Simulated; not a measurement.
# What PBE and r²SCAN cost for Sn3O2

The system is a crystal of composition Sn3O2. A run at the r²SCAN level (5 atoms, 12×12×12 k mesh) finished in 79 s, on 1 thread of an Arm Neoverse V2.

Cell: 5 atoms, space group I4/mmm, edges of 7.289 Å, angles of 150.2°, 150.2° and 42.7°, 19.09 Å³ per atom. Single points with forces and stress, computed with an electronic-structure code. Settings: a 12×12×12 k mesh; no spin polarisation. Each run used 1 thread of an Arm Neoverse V2.
- PBE (plane waves to 420 eV with PAW; also bands on a path, DOS, Bader charges, populations and fields on a grid): 2.4 min; no gap, pressure 0.0 GPa, largest force 0.000 eV/Å
- r²SCAN (plane waves to 500 eV with PAW): 79 s; no gap, pressure −3.7 GPa, largest force 0.532 eV/Å

No ratio is drawn from the two times, since the runs differ in settings.

The r²SCAN run was launched with `dft run input.yaml --threads 1 --pin off --max-ram 2560MiB --backend cpu --events-out ev --progress --plain --runs-dir out`.

Each time is the wall time of a single run on a host shared with other jobs, which makes it rough. The program was a development build of December 2026, and later builds may differ in speed. The results hold for the settings shown, and need not be converged.
